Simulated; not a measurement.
How long does HSE06 take for Si53Se?

The system is a supercell of composition Si53Se with a charge of +1 per cell. A run at the HSE06 level (54 atoms, 1×1×1 shifted k mesh) needed 30 s, on one NVIDIA H100 GPU and 4 threads of an AMD EPYC 7R13 (Zen 3), building on an earlier run. Every run below took under a minute.

Cell: 54 atoms, edges of 11.603 Å, angles of 60°, 20.46 Å³ per atom. Single points with forces, run with an electronic-structure code. Settings: spin-polarised; total moment held. Hardware for each run: one NVIDIA H100 GPU and 4 threads of an AMD EPYC 7R13 (Zen 3).

Method  Basis                         k mesh         Gap (eV)  Largest force (eV/Å)  Net moment (μB)  Wall time  Notes
r²SCAN  PAW (an earlier set), 500 eV  2×2×2 shifted  none      0.036                 1.00             7.4 s
HSE06   PAW (an earlier set), 420 eV  1×1×1 shifted  –         0.214                 –                30 s       started from an earlier run; also populations, field gradients and analysis of states

No ratio is drawn from the two times, since the runs differ in settings. At one k point in this cell, the results of HSE06 may be off.

Times are wall-clock times, each measured once on a host shared with other jobs, which makes it rough. Other jobs may have used the GPU too. The times of the program are those of a development build of December 2026. With spin, its times can include a search for a lower state. Results belong to these settings; their convergence is not shown here.
